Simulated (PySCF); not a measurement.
# The cost of calculations on C4H9O3S

C4H9O3S (SMILES C[S+](C)(=O)COC=O) has 17 atoms, and is taken here with a charge of +1 and with spin multiplicity 1. An NMR calculation at the PBE0/pcSseg-1 level (188 basis functions) finished in 35 s in PySCF, on 1 thread of an Intel Xeon Platinum 8259CL (Cascade Lake).

Neighbour distances: S–O 1.42 Å, C–S 1.80 to 1.88 Å, C–O 1.20 to 1.39 Å, C–H 1.08 to 1.09 Å. NMR calculations, run with PySCF 2.14.0 (with in-house routines). Settings: pcSseg-1 (188 functions); density fitting. Each one ran with 1 thread of an Intel Xeon Platinum 8259CL (Cascade Lake).
- BHandHLYP: 33 s; mean C shielding 97.6 ppm, mean H shielding 27.28 ppm, HOMO–LUMO gap 10.91 eV
- PBE0: 35 s; mean C shielding 97.6 ppm, mean H shielding 27.08 ppm, HOMO–LUMO gap 8.08 eV

Each time is the wall time of a single run on a host shared with other jobs, which makes it rough. Results belong to these settings; their convergence is not shown here.
